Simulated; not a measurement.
# Timings for C5H9GaO: MP2 and CCSD(T)

C5H9GaO has 16 atoms, and is taken here as neutral and with spin multiplicity 1. A run at the CCSD(T)/def2-SVP level (161 basis functions) needed 59 s, on 4 threads of an Arm Neoverse V1. Every run below took under a minute.

Neighbour distances include: Ga–O 2.33 Å, Ga–C 2.04 Å, C–O 1.44 Å, C–C 1.23 to 1.52 Å. Single points, computed with an electronic-structure code. Hardware for each run: 4 threads of an Arm Neoverse V1.

| Method | Basis | Energy (hartree) | Correlation energy (hartree) | Wall time | Notes |
| --- | --- | --- | --- | --- | --- |
| MP2 | def2-TZVPP (360 functions) | −2194.02147 | −1.27900 | 12 s | 15 frozen orbitals |
| CCSD(T) | def2-SVP (161 functions) | −2193.34828 | −1.16018 | 59 s | 15 frozen orbitals |

No ratio is drawn from the two times, since the runs differ in settings.

The CCSD(T)/def2-SVP run was launched with `dft run input.yaml --threads 4 --pin off --max-ram 7830MiB --events-out events.jsonl --progress --plain --runs-dir runs`.

Each time is the wall time of a single run on a shared host, where other jobs can slow it. The program was a development build of December 2026, and later builds may differ in speed. Unless noted, its times include a search for a lower state from other starts. The results hold for the settings shown, and need not be converged.
